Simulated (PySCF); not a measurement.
# What PBE0 and B3LYP cost for C5H7ClO2

C5H7ClO2 (SMILES C=C(Cl)C(=O)OCC) has 15 atoms, and is taken here as neutral and with spin multiplicity 1. An NMR calculation at the B3LYP/def2-SVPD level (229 basis functions) needed 53 s in PySCF, on 1 thread of an Arm Neoverse N1. Every run below took under a minute.

Neighbour distances: C–Cl 1.72 Å, C–O 1.21 to 1.43 Å, C–C 1.33 to 1.52 Å, C–H 1.07 to 1.10 Å. NMR calculations, computed with PySCF 2.14.0 (with in-house routines). Settings: density fitting.
- B3LYP (def2-SVPD, 229 functions): 53 s on 1 thread of an Arm Neoverse N1; mean C shielding 91.4 ppm, mean H shielding 28.24 ppm, HOMO–LUMO gap 5.66 eV
- PBE0 (STO-3G, 51 functions): 3.6 s on 1 thread of an Intel Xeon 6975P-C (Granite Rapids); mean C shielding 154.3 ppm, mean H shielding 29.73 ppm, HOMO–LUMO gap 6.25 eV

No cost ratio is given, since the runs differ in hardware and settings.

Times are wall-clock times, each measured once on a host shared with other jobs, which makes it rough. The results hold for the settings shown, and need not be converged.
